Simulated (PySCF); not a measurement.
# What HF and r²SCAN cost for PmNH6

PmNH6 has 8 atoms, and is taken here as neutral and with spin multiplicity 1. A run at the r²SCAN level (77 basis functions) needed 15 s in PySCF, on 2 threads of an Intel Xeon at 2.5 GHz (Skylake/Cascade Lake), building on an earlier run. Every run below took under a minute.

Neighbour distances: Pm–N 2.58 Å, Pm–H 2.09 Å, N–H 1.02 Å. Single points with forces, run with PySCF 2.14.0. Settings: Pm lcecp-1-SVP with ECP50, H def2-SVP, N def2-SVP (77 functions); density fitting; 4 f electrons in the core, outside the multiplicity; started from an earlier run. Hardware for each run: 2 threads of an Intel Xeon at 2.5 GHz (Skylake/Cascade Lake).
- r²SCAN: 15 s; energy −92.34742 hartree, HOMO–LUMO gap 4.01 eV, dipole 5.72 D
- HF: 3.5 s; energy −91.53235 hartree, HOMO–LUMO gap 10.73 eV, dipole 5.90 D

No ratio is drawn from the two times, because of a start from an earlier run.

The r²SCAN run was launched with `OMP_NUM_THREADS=2 python run.py`.

Each time is the wall time of a single run on a shared host, where other jobs can slow it. The results hold for the settings shown, and need not be converged.
